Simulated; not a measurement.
SnH2OBr at 12 levels of theory: results, times and hardware

SnH2OBr (SMILES [OH][SnH][Br]) has 5 atoms, and is taken here as neutral and with spin multiplicity 2. A run at the CCSD(T)/def2-TZVPP level (157 basis functions) finished in 2.7 min, on 4 threads of an Arm Neoverse V2. Every run below took under five minutes.

Neighbour distances: Sn–Br 2.51 Å, Sn–O 1.96 Å, Sn–H 1.74 Å, O–H 0.96 Å. Single points, computed with an electronic-structure code. Settings: unrestricted; core potential. Each one ran with 4 threads of an Arm Neoverse V2.

Method      Basis                       Energy (hartree)  Correlation energy (hartree)  Dipole (D)  Wall time  Notes
BLYP-D4     def2-TZVPP (157 functions)  −2864.92834       –                             –           2.2 s
revPBE-D4   def2-TZVPP (157 functions)  −2864.76802       –                             –           2.0 s
B97M-V      def2-TZVPP (157 functions)  −2864.46980       –                             –           8.0 s
r²SCAN-D4   def2-TZVPP (157 functions)  −2864.98909       –                             1.59        4.8 s      also forces
HF          def2-TZVPP (157 functions)  −2861.87620       –                             –           1.9 s
HSE06-D4    def2-TZVPP (157 functions)  −2864.58529       –                             –           3.1 s
PBE0-D4     def2-TZVPP (157 functions)  −2864.58569       –                             –           2.8 s
r²SCAN0-D4  def2-TZVPP (157 functions)  −2864.94503       –                             –           6.5 s
PBE-QIDH    def2-TZVPP (157 functions)  −2864.06367       –                             –           4.4 s      14 frozen orbitals
MP2         def2-QZVPP (288 functions)  −2863.30373       −1.37180                      –           12 s       14 frozen orbitals
RPA@PBE     def2-TZVPP (157 functions)  −2863.03734       −1.21947                      –           4.3 s      14 frozen orbitals
CCSD(T)     def2-TZVPP (157 functions)  −2862.72995       −0.85369                      –           2.7 min    14 frozen orbitals

No ratio to BLYP-D4/def2-TZVPP is drawn for the higher levels, because of different settings or searches for a lower state.

The CCSD(T)/def2-TZVPP run was launched with:
    dft run in.yaml --threads 4 --pin off --events-out ev --progress --plain --max-ram 10444MiB

Times are wall-clock times, each measured once on a host shared with other jobs, which makes it rough. The program was a development build of December 2026, and later builds may differ in speed. Unless noted, its times include a search for a lower state from other starts. The results hold for the settings shown, and need not be converged.
